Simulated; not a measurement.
# What HF and r²SCAN cost for C2H5B2Na

C2H5B2Na has 10 atoms, and is taken here as neutral and with spin multiplicity 1. A run at the r²SCAN-D4/def2-SVP level (96 basis functions) took 1.8 s, on 2 threads of an Arm Neoverse V1. Every run below took under ten seconds.

Neighbour distances include: Na–C 2.50 to 2.85 Å, Na–B 2.36 to 2.69 Å, B–C 1.43 to 1.48 Å, Na–H 1.88 Å. Single points, computed with an electronic-structure code. Hardware for each run: 2 threads of an Arm Neoverse V1.

| Method | Basis | Energy (hartree) | Wall time | Notes |
| --- | --- | --- | --- | --- |
| r²SCAN-D4 | def2-SVP (96 functions) | −290.91967 | 1.8 s | no search from other starts |
| HF | STO-3G (34 functions) | −286.26907 | 0.14 s |  |

No cost ratio is given, since the runs differ in settings.

The r²SCAN-D4/def2-SVP run was launched with `dft run input.yaml --threads 2 --pin off --max-ram 4350MiB --events-out events.jsonl --progress --plain --runs-dir runs`.

Times are wall-clock times, each measured once on a host shared with other jobs, which makes it rough. The times of the program are those of a development build of December 2026. Unless noted, its times include a search for a lower state from other starts. Results belong to these settings; their convergence is not shown here.
